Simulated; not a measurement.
# C4N4Ni at 3 levels of theory: results, times and hardware

C4N4Ni has 9 atoms, and is taken here with a charge of −1 and with spin multiplicity 2. A run at the PBE0-D4/def2-TZVPD level (344 basis functions) needed 64 s, on 4 threads of an Arm Neoverse V2. Every run below took under five minutes.

Neighbour distances: Ni–C 1.88 Å, C–N 1.18 Å. Single points, run with an electronic-structure code. Settings: def2-TZVPD (344 functions); unrestricted; no search from other starts. Hardware for each run: 4 threads of an Arm Neoverse V2.

| Method | Energy (hartree) | Wall time | Notes |
| --- | --- | --- | --- |
| PBE-D4 | −1879.31245 | 66 s | started from an earlier run |
| r²SCAN-D4 | −1879.74833 | 69 s | started from an earlier run |
| PBE0-D4 | −1879.26518 | 64 s |  |

No ratio to PBE-D4 is drawn for r²SCAN-D4 or PBE0-D4, because of different settings or a start from an earlier run.

The PBE0-D4 run was launched with `dft run in.yaml --threads 4 --pin off --events-out ev --progress --plain --max-ram 8704MiB`.

Each time is the wall time of a single run on a host shared with other jobs, which makes it rough. The times of the program are those of a development build of December 2026. The results hold for the settings shown, and need not be converged.
